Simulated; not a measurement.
Timings for Au2Si: PBE, RPA@PBE and more

Au2Si has 3 atoms, and is taken here as neutral and with spin multiplicity 5, which need not be its ground state. A run at the RPA@PBE/def2-TZVP level (117 basis functions) finished in 2.3 s, on 4 threads of an Arm Neoverse V2, building on an earlier run. Every run below took under a minute.

Neighbour distances: Au–Si 2.33 Å. Single points, run with an electronic-structure code. Settings: def2-TZVP (117 functions); unrestricted; core potential; started from an earlier run. Each run used 4 threads of an Arm Neoverse V2.

Method     Energy (hartree)  Correlation energy (hartree)  Wall time  Notes
PBE-D4     −560.82017        –                             1.3 s      no search from other starts
r²SCAN-D4  −560.96709        –                             3.7 s      no search from other starts
HF         −558.43257        –                             1.6 s      no search from other starts
LC-ωPBE    −560.77291        –                             6.5 s      no search from other starts
PBE0-D4    −560.74025        –                             2.7 s
ωB97M-V    −560.65001        –                             16 s       no search from other starts
B2PLYP     −560.34987        –                             3.3 s      5 frozen orbitals; no search from other starts
RPA@PBE    −559.61646        −1.25358                      2.3 s      5 frozen orbitals; no search from other starts

No ratio to PBE-D4 is drawn for the higher levels, because of different settings or a start from an earlier run.

The RPA@PBE run was launched with:
    dft run in.yaml --threads 4 --pin off --events-out ev --progress --plain --max-ram 3916MiB

Each time is the wall time of a single run on a shared host, where other jobs can slow it. The times of the program are those of a development build of December 2026. Unless noted, its times include a search for a lower state from other starts. The results hold for the settings shown, and need not be converged.
